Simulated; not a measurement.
How long does r²SCAN take for Ru2B3?

The system is a crystal of composition Ru2B3. A relaxation of cell and atoms at the r²SCAN level (10 atoms, 12×12×3 k mesh) finished in 22 s, on 4 threads of an AMD EPYC 9R14 (Zen 4). Every run below took under a minute.

Starting cell: 10 atoms, space group P6_3/mmc, edges of 2.905, 2.905 and 12.812 Å, angles of 90°, 90° and 120°, 9.36 Å³ per atom. Relaxations of cell and atoms, computed with an electronic-structure code. Settings: no spin polarisation.

Method  Basis                         k mesh   Relaxed volume (Å³/atom)  Gap (eV)  Wall time  Hardware
PBE     PAW, 420 eV                   6×6×2    9.45                      none      11 s       1 thread, Intel Xeon 6975P-C (Granite Rapids)
r²SCAN  PAW (an earlier set), 500 eV  12×12×3  9.36                      none      22 s       4 threads, AMD EPYC 9R14 (Zen 4)

No ratio is drawn from the two times, since the runs differ in hardware and settings.

The r²SCAN run was launched with:
    dft run input.yaml --threads 4 --pin off --max-ram 10240MiB --backend cpu --events-out ev --progress --plain --runs-dir out

Each time is the wall time of a single run on a shared host, where other jobs can slow it. The program was a development build of December 2026, and later builds may differ in speed. Results belong to these settings; their convergence is not shown here.
